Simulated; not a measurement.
# MgB3H3O: results and run times by method

MgB3H3O has 8 atoms, and is taken here as neutral and with spin multiplicity 1. A run at the r²SCAN-D4/def2-SVP level (89 basis functions) finished in 2.5 s, on 1 thread of an Arm Neoverse V1.

Neighbour distances include: Mg–B 2.20 to 2.24 Å, B–O 1.20 Å, B–B 1.53 to 1.60 Å, Mg–H 1.67 Å. Single points, computed with an electronic-structure code. Each run used 1 thread of an Arm Neoverse V1.

| Method | Basis | Energy (hartree) | Wall time | Notes |
| --- | --- | --- | --- | --- |
| r²SCAN-D4 | def2-SVP (89 functions) | −351.31826 | 2.5 s | no search from other starts |
| HF | STO-3G (32 functions) | −345.79266 | 0.18 s |  |

No ratio is drawn from the two times, since the runs differ in settings.

The r²SCAN-D4/def2-SVP run was launched with `dft run input.yaml --threads 1 --pin off --max-ram 2610MiB --events-out events.jsonl --progress --plain --runs-dir runs`.

Each time is the wall time of a single run on a host shared with other jobs, which makes it rough. The program was a development build of December 2026, and later builds may differ in speed. Unless noted, its times include a search for a lower state from other starts. Results belong to these settings; their convergence is not shown here.
